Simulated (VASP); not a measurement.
# BaPd2H2: results and run times by method

The system is a crystal of composition BaPd2H2. A run at the r²SCAN level (10 atoms, 4×4×2 k mesh) needed 3.1 min in VASP, with 1 MPI rank on an Intel Xeon Platinum 8488C (Sapphire Rapids). Every run below took under five minutes.

Cell: 10 atoms, space group P4/nmm, edges of 4.179, 4.179 and 10.121 Å, angles of 90°, 17.67 Å³ per atom. Single points with forces and stress, run with VASP 6.6.1. Settings: plane waves to 520 eV with PAW (Ba_sv, H, Pd); a 4×4×2 k mesh; no spin polarisation. Each one ran with 1 MPI rank on an Intel Xeon Platinum 8488C (Sapphire Rapids).
- PBE: 62 s; no gap, pressure −5.6 GPa, largest force 0.951 eV/Å
- r²SCAN: 3.1 min; no gap, pressure −6.7 GPa, largest force 0.866 eV/Å

No ratio is drawn from the two times, because of possibly different loads on the hosts. The forces show that the atoms are well away from equilibrium. The time of r²SCAN includes a first step with PBE, which took 54 s.

Each step of the r²SCAN run was launched with `mpirun -np 1 vasp_std > vasp.out`.

Each time is the wall time of a single run on a shared host, where other jobs can slow it. The results hold for the settings shown, and need not be converged.
